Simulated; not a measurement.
# Timings for CH5ClOSi: HF and B3LYP

CH5ClOSi has 9 atoms, and is taken here with a charge of +1 and with spin multiplicity 2. A run at the B3LYP/6-31G* level (78 basis functions) needed 44 s, on 1 thread of an Arm Neoverse V1. Every run below took under a minute.

Neighbour distances include: Si–Cl 2.06 Å, Si–O 1.63 Å, C–O 1.41 Å, Si–H 1.47 to 1.48 Å. Single points, computed with an electronic-structure code. Settings: unrestricted. Hardware for each run: 1 thread of an Arm Neoverse V1.

| Method | Basis | Energy (hartree) | Wall time |
| --- | --- | --- | --- |
| HF | 3-21G (54 functions) | −859.39240 | 4.8 s |
| B3LYP | 6-31G* (78 functions) | −865.71160 | 44 s |

No cost ratio is given, since the runs differ in settings.

The B3LYP/6-31G* run was launched with `dft run input.yaml --threads 1 --pin off --max-ram 2610MiB --events-out events.jsonl --progress --plain --runs-dir runs`.

Times are wall-clock times, each measured once on a host shared with other jobs, which makes it rough. The program was a development build of December 2026, and later builds may differ in speed. Unless noted, its times include a search for a lower state from other starts. Results belong to these settings; their convergence is not shown here.
